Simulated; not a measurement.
# Timings for Ge2H4: PBE, CCSDT(Q) and more

Ge2H4 has 6 atoms, and is taken here with a charge of +1 and with spin multiplicity 2. A run at the CCSDT(Q)/cc-pVDZ level (74 basis functions) needed 45 s, on 1 thread of an Intel Xeon Platinum 8375C (Ice Lake).

Neighbour distances: Ge–Ge 2.42 Å, Ge–H 1.53 to 1.55 Å. Single points, computed with an electronic-structure code.

| Method | Basis | Energy (hartree) | Correlation energy (hartree) | Wall time | Hardware | Notes |
| --- | --- | --- | --- | --- | --- | --- |
| PBE | cc-pVDZ (74 functions) | −4155.35304 | – | 2.3 s | 1 thread, Intel Xeon Platinum 8375C (Ice Lake) | unrestricted |
| revPBE | cc-pVDZ (74 functions) | −4155.67750 | – | 2.2 s | 1 thread, Intel Xeon Platinum 8375C (Ice Lake) | unrestricted |
| r²SCAN | cc-pVDZ (74 functions) | −4155.96456 | – | 6.0 s | 1 thread, Intel Xeon Platinum 8375C (Ice Lake) | unrestricted |
| HF | cc-pVDZ (74 functions) | −4152.68245 | – | 3.0 s | 1 thread, Intel Xeon Platinum 8375C (Ice Lake) | unrestricted |
| B3LYP | cc-pVDZ (74 functions) | −4156.08944 | – | 4.0 s | 1 thread, Intel Xeon Platinum 8375C (Ice Lake) | unrestricted |
| PBE0 | cc-pVDZ (74 functions) | −4155.46576 | – | 3.9 s | 1 thread, Intel Xeon Platinum 8375C (Ice Lake) | unrestricted |
| ωB97M-V | cc-pVDZ (74 functions) | −4155.74608 | – | 14 s | 1 thread, Intel Xeon Platinum 8375C (Ice Lake) | unrestricted |
| B2PLYP | cc-pVDZ (74 functions) | −4155.14830 | – | 4.8 s | 1 thread, Intel Xeon Platinum 8375C (Ice Lake) | 28 frozen orbitals; unrestricted |
| MP2 | 6-31G* (78 functions) | −4152.29309 | −0.12795 | 12 s | 1 thread, Intel Xeon Platinum 8375C (Ice Lake) | 28 frozen orbitals; restricted open-shell; also forces |
| RPA@PBE | cc-pVDZ (74 functions) | −4152.97971 | −0.34200 | 4.8 s | 1 thread, Intel Xeon Platinum 8375C (Ice Lake) | 28 frozen orbitals; unrestricted |
| MRCISD+Q(9,9) | cc-pVDZ (74 functions) | −4152.88071 | – | 23 s | 1 thread, Intel Xeon Platinum 8375C (Ice Lake) | frozen core; restricted open-shell |
| CCSD(T) | cc-pVDZ (74 functions) | −4152.88043 | −0.19798 | 10 s | 1 thread, Intel Xeon Platinum 8375C (Ice Lake) | 28 frozen orbitals; unrestricted |
| CCSD(T) | cc-pVTZ (142 functions) | −4153.06317 | −0.23427 | 21 s | 1 × NVIDIA H100 + 2 threads, AMD EPYC 7R13 (Zen 3) | 28 frozen orbitals; unrestricted; also forces |
| CCSDT(Q) | cc-pVDZ (74 functions) | −4152.88176 | −0.19931 | 45 s | 1 thread, Intel Xeon Platinum 8375C (Ice Lake) | 28 frozen orbitals; unrestricted |

No ratio to PBE/cc-pVDZ is drawn for the higher levels, because of different hardware or settings or searches for a lower state. CCSDT(Q)/cc-pVDZ lies 1.33 millihartree below CCSD(T)/cc-pVDZ.

The CCSDT(Q)/cc-pVDZ run was launched with `dft run in.yaml --threads 1 --pin off --events-out ev --progress --plain --max-ram 2393MiB`.

Each time is the wall time of a single run on a shared host, where other jobs can slow it. Other jobs may have used the GPU too. The times of the program are those of a development build of December 2026. Unless noted, its times include a search for a lower state from other starts. The results hold for the settings shown, and need not be converged.
